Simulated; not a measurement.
# What LDA and CCSD(T) cost for C2H3FOS2

C2H3FOS2 (SMILES FC1(S)OCS1) has 9 atoms, and is taken here as neutral and with spin multiplicity 1. A run at the CCSD(T)/def2-TZVPP level (250 basis functions) needed 1.7 min, on 4 threads of an Intel Xeon at 2.6 GHz. Every run below took under five minutes.

Neighbour distances include: C–S 1.80 to 1.82 Å, C–F 1.35 Å, C–O 1.39 to 1.42 Å, S–H 1.35 Å. Single points, run with an electronic-structure code. Each run used 4 threads of an Intel Xeon at 2.6 GHz.

| Method | Basis | Energy (hartree) | Correlation energy (hartree) | HOMO–LUMO gap (eV) | Dipole (D) | Wall time | Notes |
| --- | --- | --- | --- | --- | --- | --- | --- |
| LDA | def2-TZVPP (250 functions) | −1044.96175 | – | 4.08 | – | 1.2 s |  |
| BLYP-D4 | def2-TZVPP (250 functions) | −1049.52358 | – | 4.14 | – | 1.8 s |  |
| B97M-V | def2-TZVPP (250 functions) | −1049.29787 | – | 4.81 | – | 6.0 s |  |
| r²SCAN-D4 | def2-TZVPP (250 functions) | −1049.38634 | – | 4.63 | 1.54 | 3.7 s | also forces |
| HSE06-D4 | def2-TZVPP (250 functions) | −1049.00020 | – | 5.71 | – | 3.0 s |  |
| LC-ωPBE | def2-TZVPP (250 functions) | −1049.18057 | – | 11.68 | – | 2.3 s |  |
| PBE0-D4 | def2-TZVPP (250 functions) | −1049.02660 | – | 6.50 | – | 2.7 s |  |
| B2PLYP | def2-TZVPP (250 functions) | −1049.13384 | – | – | – | 4.6 s | 14 frozen orbitals |
| MP2 | def2-QZVPP (458 functions) | −1048.20652 | −1.24925 | – | – | 18 s | 14 frozen orbitals |
| RPA@PBE | def2-TZVPP (250 functions) | −1048.66549 | −1.82176 | – | – | 4.0 s | 14 frozen orbitals |
| CCSD(T) | def2-TZVPP (250 functions) | −1048.16750 | −1.24375 | – | – | 1.7 min | 14 frozen orbitals |

On like hardware and at like settings, B2PLYP/def2-TZVPP took about 3.8 times as long as LDA/def2-TZVPP, RPA@PBE/def2-TZVPP about 3.3 times and CCSD(T)/def2-TZVPP about 86 times. No ratio to LDA/def2-TZVPP is drawn for r²SCAN-D4/def2-TZVPP or MP2/def2-QZVPP, since the runs differ in settings.

The CCSD(T)/def2-TZVPP run was launched with `dft run in.yaml --threads 4 --pin off --events-out ev --progress --plain --max-ram 10444MiB`.

Times are wall-clock times, each measured once on a shared host, where other jobs can slow it. The times of the program are those of a development build of December 2026. Unless noted, its times include a search for a lower state from other starts. The results hold for the settings shown, and need not be converged.
